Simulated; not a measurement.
# How long does r²SCAN take for LuAl2?

The system is a crystal of composition LuAl2. A relaxation of cell and atoms at the r²SCAN level (6 atoms, 8×8×8 k mesh) took 90 s, on 2 threads of an Intel Xeon at 2.5 GHz (Skylake/Cascade Lake). Every run below took under five minutes.

Starting cell: 6 atoms, space group Fd-3m, edges of 5.453 Å, angles of 60°, 19.11 Å³ per atom. Relaxations of cell and atoms, run with an electronic-structure code. Settings: no spin polarisation.
- PBE (plane waves to 420 eV with PAW; 8×8×8 mesh): 43 s on 1 thread of an Arm Neoverse V1; relaxed volume 19.37 Å³/atom, no gap
- PBEsol (plane waves to 420 eV with PAW; 12×12×12 mesh): 2.3 min on 2 threads of an Intel Xeon at 2.5 GHz (Skylake/Cascade Lake); relaxed volume 18.82 Å³/atom, no gap
- r²SCAN (plane waves to 500 eV with PAW; 8×8×8 mesh; also fields on a grid): 90 s on 2 threads of an Intel Xeon at 2.5 GHz (Skylake/Cascade Lake); relaxed volume 19.04 Å³/atom, no gap

No ratio to PBE is drawn for r²SCAN, since the runs differ in hardware and settings.

The r²SCAN run was launched with `dft run input.yaml --threads 2 --pin off --max-ram 5120MiB --backend cpu --events-out ev --progress --plain --runs-dir out`.

Each time is the wall time of a single run on a host shared with other jobs, which makes it rough. The program was a development build of December 2026, and later builds may differ in speed. The results hold for the settings shown, and need not be converged.
